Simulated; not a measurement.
# C5H10O2: results and run times by method

C5H10O2 has 17 atoms, and is taken here with a charge of +1 and with spin multiplicity 2. A run at the B3LYP/6-31G* level (125 basis functions) finished in 1.9 min, on 1 thread of an Arm Neoverse V2. Every run below took under five minutes.

Neighbour distances: C–O 1.20 to 1.42 Å, C–C 1.50 to 1.52 Å, C–H 1.09 to 1.10 Å. Single points, run with an electronic-structure code. Settings: unrestricted. Hardware for each run: 1 thread of an Arm Neoverse V2.
- HF (3-21G, 83 functions): 17 s; energy −342.65843 hartree
- B3LYP (6-31G*, 125 functions): 1.9 min; energy −346.64900 hartree

No ratio is drawn from the two times, since the runs differ in settings.

The B3LYP/6-31G* run was launched with `dft run molecule.yaml --threads 1 --pin off --max-ram 3480MiB --events-out events.jsonl --progress --plain --runs-dir runs`.

Each time is the wall time of a single run on a host shared with other jobs, which makes it rough. The program was a development build of December 2026, and later builds may differ in speed. Unless noted, its times include a search for a lower state from other starts. The results hold for the settings shown, and need not be converged.
